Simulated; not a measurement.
# AlBN2 at 2 levels of theory: results, times and hardware

AlBN2 (SMILES N1=[B-]2[Al+][N]12) has 4 atoms, and is taken here as neutral and with spin multiplicity 1. A run at the r²SCAN-D4/def2-SVP level (60 basis functions) took 2.8 s, on 1 thread of an Intel Xeon at 2.5 GHz (Skylake/Cascade Lake).

Neighbour distances: Al–N 1.92 Å, Al–B 2.07 Å, N–N 1.26 Å, B–N 1.43 to 1.52 Å. Single points, run with an electronic-structure code. Hardware for each run: 1 thread of an Intel Xeon at 2.5 GHz (Skylake/Cascade Lake).

| Method | Basis | Energy (hartree) | Wall time | Notes |
| --- | --- | --- | --- | --- |
| r²SCAN-D4 | def2-SVP (60 functions) | −376.35298 | 2.8 s | no search from other starts |
| HF | STO-3G (24 functions) | −370.69345 | 0.77 s |  |

No ratio is drawn from the two times, since the runs differ in settings.

The r²SCAN-D4/def2-SVP run was launched with `dft run input.yaml --threads 1 --pin off --max-ram 2610MiB --events-out events.jsonl --progress --plain --runs-dir runs`.

Times are wall-clock times, each measured once on a host shared with other jobs, which makes it rough. The program was a development build of December 2026, and later builds may differ in speed. Unless noted, its times include a search for a lower state from other starts. Results belong to these settings; their convergence is not shown here.
